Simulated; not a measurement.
# How long does HSE06 take for Zr7TaO16?

The system is a supercell of composition Zr7TaO16 with a charge of +1 per cell. A run at the HSE06 level (24 atoms, 1×1×1 shifted k mesh) finished in 14 s, on 8 threads of an Arm Neoverse V1, building on an earlier run. Every run below took under a minute.

Cell: 24 atoms, edges of 7.511, 6.818 and 7.376 Å, angles of 63.8°, 65.7° and 61.7°, 12.02 Å³ per atom. Single points with forces, computed with an electronic-structure code. Settings: a 1×1×1 shifted k mesh; no spin polarisation. Hardware for each run: 8 threads of an Arm Neoverse V1.
- PBE (plane waves to 550 eV with PAW (an earlier set)): 2.4 s; gap 3.89 eV, largest force 0.040 eV/Å
- r²SCAN (plane waves to 500 eV with PAW (an earlier set)): 3.2 s; gap 4.32 eV, largest force 0.204 eV/Å
- HSE06 (plane waves to 420 eV with PAW (an earlier set); started from an earlier run; also populations and analysis of states): 14 s; gap 5.45 eV, largest force 0.267 eV/Å

No ratio to PBE is drawn for r²SCAN or HSE06, since the runs differ in settings.

The HSE06 run was launched with `dft run input.yaml --threads 8 --pin off --max-ram 18841MiB --backend cpu --events-out ev --progress --plain --runs-dir out`.

Each time is the wall time of a single run on a shared host, where other jobs can slow it. The times of the program are those of a development build of December 2026. Gaps lie between the cell's highest filled and lowest empty level on the k mesh. The 1×1×1 mesh is coarse, and a denser one would cost more. Results belong to these settings; their convergence is not shown here.
